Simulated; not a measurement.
# The cost of calculations on TaNb2O5

The system is a periodic cell of composition TaNb2O5. A run at the r²SCAN level (8 atoms, 12×12×12 k mesh) finished in 8.5 min, on 1 thread of an Intel Xeon at 2.7 GHz. Every run below took under ten minutes.

Starting cell: 8 atoms, edges of 3.892, 3.892 and 6.730 Å, angles of 106.6°, 106.6° and 60.1°, 10.43 Å³ per atom. Relaxation of cell and atoms, run with an electronic-structure code. Settings: plane waves to 420 eV with PAW; a 4×4×2 k mesh; no spin polarisation. PBE took 67 s on 1 thread of an Intel Xeon at 2.7 GHz. Result: relaxed volume 10.50 Å³/atom, no gap.

Another cell: 8 atoms, space group R-3m, edges of 7.562 Å, angles of 28°, 10.52 Å³ per atom. Single point with forces, stress and populations, computed with an electronic-structure code. Settings: plane waves to 500 eV with PAW; a 12×12×12 k mesh; spin-polarised. r²SCAN took 8.5 min on 1 thread of an Intel Xeon at 2.7 GHz. Result: no gap, pressure −5.0 GPa, largest force 0.128 eV/Å, net moment 1.04 μB.

The r²SCAN run was launched with `dft run input.yaml --threads 1 --pin off --max-ram 2560MiB --backend cpu --events-out ev --progress --plain --runs-dir out`.

Each time is the wall time of a single run on a host shared with other jobs, which makes it rough. The times of the program are those of a development build of December 2026. With spin, its times can include a search for a lower state. The 4×4×2 mesh is coarse, and a denser one would cost more. Some runs may not have reached the lowest state. The results hold for the settings shown, and need not be converged.
